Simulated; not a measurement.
# The cost of calculations on CH3BeFO

CH3BeFO (SMILES C[O][Be][F]) has 7 atoms, and is taken here as neutral and with spin multiplicity 1. A run at the CCSD(T)/def2-TZVPP level (154 basis functions) took 40 s, on 1 thread of an Arm Neoverse V2.

Neighbour distances: C–O 1.39 Å, Be–F 1.39 Å, Be–O 1.39 Å, C–H 1.10 Å. Single points, run with an electronic-structure code. Each one ran with 1 thread of an Arm Neoverse V2.

| Method | Basis | Energy (hartree) | Correlation energy (hartree) | HOMO–LUMO gap (eV) | Dipole (D) | Wall time | Notes |
| --- | --- | --- | --- | --- | --- | --- | --- |
| PBE0 | def2-TZVPD (166 functions) | −229.69337 | – | 8.18 | 2.30 | 3.9 s | also forces |
| CCSD(T) | def2-TZVPP (154 functions) | −229.55203 | −0.77285 | – | – | 40 s | 3 frozen orbitals |

No ratio is drawn from the two times, since the runs differ in settings.

The CCSD(T)/def2-TZVPP run was launched with `dft run input.yaml --threads 1 --pin off --max-ram 2610MiB --events-out events.jsonl --progress --plain --runs-dir runs`.

Each time is the wall time of a single run on a shared host, where other jobs can slow it. The program was a development build of December 2026, and later builds may differ in speed. Unless noted, its times include a search for a lower state from other starts. Results belong to these settings; their convergence is not shown here.
